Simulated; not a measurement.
# How long does r²SCAN take for CHGeNSb?

CHGeNSb (SMILES [Sb-]=[N+]1[CH]=[Ge]1) has 5 atoms, and is taken here as neutral and with spin multiplicity 2. A run at the r²SCAN-D4/def2-SVP level (91 basis functions) needed 1.9 s, on 2 threads of an Intel Xeon 6975P-C (Granite Rapids). Every run below took under ten seconds.

Neighbour distances include: Sb–N 1.92 Å, Ge–N 1.96 Å, Ge–C 1.86 Å, C–N 1.34 Å. Single points, computed with an electronic-structure code. Settings: unrestricted. Each one ran with 2 threads of an Intel Xeon 6975P-C (Granite Rapids).

| Method | Basis | Energy (hartree) | Wall time | Notes |
| --- | --- | --- | --- | --- |
| r²SCAN-D4 | def2-SVP (91 functions) | −2410.33322 | 1.9 s | no search from other starts; core potential |
| HF | STO-3G (56 functions) | −8394.77296 | 3.9 s |  |

No cost ratio is given, since the runs differ in settings. ⟨S²⟩ of the unrestricted determinant reaches 1.88, against 0.75 for a pure spin state.

The r²SCAN-D4/def2-SVP run was launched with `dft run input.yaml --threads 2 --pin off --max-ram 4350MiB --events-out events.jsonl --progress --plain --runs-dir runs`.

Each time is the wall time of a single run on a host shared with other jobs, which makes it rough. The program was a development build of December 2026, and later builds may differ in speed. Unless noted, its times include a search for a lower state from other starts. Results belong to these settings; their convergence is not shown here.
